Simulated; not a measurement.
# How long does PBE0 take for C2H21N5NiOS?

C2H21N5NiOS has 31 atoms, and is taken here with a charge of +1 and with spin multiplicity 2. A run at the PBE0-D4/def2-TZVP level (456 basis functions) needed 4.2 s, on one NVIDIA H100 GPU and 2 threads of an AMD EPYC 7R13 (Zen 3), building on an earlier run. Every run below took under ten seconds.

Neighbour distances include: Ni–O 1.97 Å, Ni–N 2.10 to 2.13 Å, C–S 1.80 Å, N–H 1.02 to 1.05 Å. No bond of normal length joins NiN5H15O and C2H6S, which come within 2.32 Å. Single points, run with an electronic-structure code. Settings: def2-TZVP (456 functions); unrestricted; no search from other starts; density fitting; started from an earlier run. Hardware for each run: one NVIDIA H100 GPU and 2 threads of an AMD EPYC 7R13 (Zen 3).

| Method | Energy (hartree) | Wall time |
| --- | --- | --- |
| PBE-D4 | −2343.50416 | 4.4 s |
| PBE0-D4 | −2343.55042 | 4.2 s |

No cost ratio is given, because of a start from an earlier run. ⟨S²⟩ of the unrestricted determinant reaches 1.52, against 0.75 for a pure spin state. A busy host probably lengthened the runs of PBE-D4 and PBE0-D4.

The PBE0-D4 run was launched with `dft run in.yaml --threads 2 --pin off --events-out ev --progress --plain --max-ram 22528MiB --backend cuda --devices 0, --max-vram 18GiB`.

Each time is the wall time of a single run on a host shared with other jobs, which makes it rough. Other jobs may have used the GPU too. The program was a development build of December 2026, and later builds may differ in speed. The results hold for the settings shown, and need not be converged.
